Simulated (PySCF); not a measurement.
# Timings for C5H8BNO2: ωB97X-D and PBE0

C5H8BNO2 (SMILES C=C[B-]1(N)OC=CC=[O+]1) has 17 atoms, and is taken here as neutral and with spin multiplicity 1. A TDDFT calculation at the PBE0/def2-SVPD level (250 basis functions) finished in 52 s in PySCF, on 1 thread of an Arm Neoverse V1.

Neighbour distances include: C–O 1.26 Å, B–O 1.55 to 1.62 Å, C–C 1.32 to 1.39 Å, B–N 1.45 Å. TDDFT calculation with polarisability and fields on a grid, run with PySCF 2.14.0 (with in-house routines). Settings: def2-SVPD (250 functions); density fitting. PBE0 (6 singlets and 2 triplets) took 52 s on 1 thread of an Arm Neoverse V1. Result: lowest singlet excitation 3.66 eV, HOMO–LUMO gap 4.61 eV.

Another geometry was used too. Neighbour distances include: C–O 1.26 to 1.27 Å, B–O 1.56 to 1.59 Å, C–C 1.34 to 1.39 Å, B–N 1.45 Å. TDDFT calculation with polarisability, run with PySCF 2.14.0 (with in-house routines). Settings: def2-SVPD (250 functions); density fitting; continuum solvent, dimethylsulfoxide. ωB97X-D (6 singlets) took 2.0 min on 1 thread of an Intel Xeon at 2.5 GHz. Result: lowest singlet excitation 4.52 eV, HOMO–LUMO gap 8.71 eV.

Times are wall-clock times, each measured once on a shared host, where other jobs can slow it. Results belong to these settings; their convergence is not shown here.
